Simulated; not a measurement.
# How long does HSE06 take for Mg15CdTe16?

The system is a periodic cell of composition Mg15CdTe16. A run at the HSE06 level (64 atoms, 1×1×1 k mesh) finished in 38 s, on one NVIDIA GB200 GPU and 8 threads of an Arm Neoverse V2.

Cell: 64 atoms, edges of 12.885 Å, angles of 90°, 33.43 Å³ per atom. Single point with forces, populations and analysis of states, run with an electronic-structure code. Settings: plane waves to 420 eV with PAW; a 1×1×1 k mesh; no spin polarisation. HSE06 took 38 s on one NVIDIA GB200 GPU and 8 threads of an Arm Neoverse V2. Result: gap 3.20 eV, largest force 0.107 eV/Å.

Starting cell: 64 atoms, edges of 12.884 Å, angles of 90°, 33.41 Å³ per atom. Relaxation of the atoms and part of the cell, run with an electronic-structure code. Further output: populations. Settings: plane waves to 420 eV with PAW; a 1×1×1 shifted k mesh; no spin polarisation; symmetry off. PBEsol took 5.3 s on one NVIDIA GB200 GPU and 8 threads of an Arm Neoverse V2. Result: relaxed volume 33.43 Å³/atom, gap 2.91 eV.

The HSE06 run was launched with `dft run in.yaml --threads 8 --pin off --max-ram 118750MiB --runs-dir r --events-out ev --progress --plain --backend cuda --devices 0, --max-vram 170GiB`.

Each time is the wall time of a single run on a shared host, where other jobs can slow it. Other jobs may have used the GPU too. The program was a development build of December 2026, and later builds may differ in speed. Gaps are read on the k mesh, which can miss the band edges. Results belong to these settings; their convergence is not shown here.
